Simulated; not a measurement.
# PtAl2 at 2 levels of theory: results, times and hardware

The system is a crystal of composition PtAl2. A run at the r²SCAN level (3 atoms, 14×14×14 k mesh) finished in 8.4 s, on 1 thread of an AMD EPYC 9R45 (Zen 5). Every run below took under a minute.

Cell: 3 atoms, space group I4/mmm, edges of 4.630 Å, angles of 136.7°, 136.7° and 62.8°, 15.35 Å³ per atom. Single points with forces and stress, run with an electronic-structure code. Settings: a 14×14×14 k mesh; no spin polarisation. Each one ran with 1 thread of an AMD EPYC 9R45 (Zen 5).

| Method | Basis | Gap (eV) | Pressure (GPa) | Largest force (eV/Å) | Wall time | Notes |
| --- | --- | --- | --- | --- | --- | --- |
| PBE | PAW, 420 eV | none | 0.0 | 0.001 | 32 s | also bands on a path, DOS, Bader charges, populations and fields on a grid |
| r²SCAN | PAW, 500 eV | none | −3.5 | 0.024 | 8.4 s |  |

No cost ratio is given, since the runs differ in settings.

Starting cell: 3 atoms, space group I4/mmm, edges of 3.886, 3.886 and 4.231 Å, angles of 117.3°, 117.3° and 90°, 16.19 Å³ per atom. Relaxation of the atoms and part of the cell, run with an electronic-structure code. Settings: plane waves to 500 eV with PAW; a 9×9×11 k mesh; no spin polarisation. r²SCAN took 10 s on 4 threads of an Intel Xeon 6975P-C (Granite Rapids). Result: relaxed volume 16.36 Å³/atom, no gap.

The r²SCAN (single point) run was launched with `dft run input.yaml --threads 1 --pin off --max-ram 2560MiB --backend cpu --events-out ev --progress --plain --runs-dir out`.

Each time is the wall time of a single run on a shared host, where other jobs can slow it. The program was a development build of December 2026, and later builds may differ in speed. Results belong to these settings; their convergence is not shown here.
